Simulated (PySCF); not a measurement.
# What X3LYP and PBE0 cost for C5H11OP

C5H11OP (SMILES C=CPCCOC) has 18 atoms, and is taken here as neutral and with spin multiplicity 1. An NMR calculation at the PBE0/pcSseg-1 level (181 basis functions) needed 26 s in PySCF, on 1 thread of an Arm Neoverse V2. Every run below took under a minute.

Neighbour distances include: C–P 1.82 to 1.87 Å, C–O 1.40 to 1.41 Å, C–C 1.32 to 1.52 Å, P–H 1.39 Å. NMR calculations, run with PySCF 2.14.0 (with in-house routines). Settings: density fitting. Hardware for each run: 1 thread of an Arm Neoverse V2.

| Method | Basis | Mean C shielding (ppm) | Mean H shielding (ppm) | HOMO–LUMO gap (eV) | Wall time | Notes |
| --- | --- | --- | --- | --- | --- | --- |
| PBE0 | pcSseg-1 (181 functions) | 99.0 | 27.74 | 6.50 | 26 s | also field gradients and fields on a grid |
| X3LYP | MINI (50 functions) | 144.1 | 27.16 | 6.45 | 4.4 s | also field gradients |
| ωB97X | pcSseg-1 (181 functions) | 102.2 | 27.88 | 10.95 | 24 s |  |

No ratio to PBE0/pcSseg-1 is drawn for X3LYP/MINI or ωB97X/pcSseg-1, since the runs differ in settings.

Times are wall-clock times, each measured once on a host shared with other jobs, which makes it rough. The results hold for the settings shown, and need not be converged.
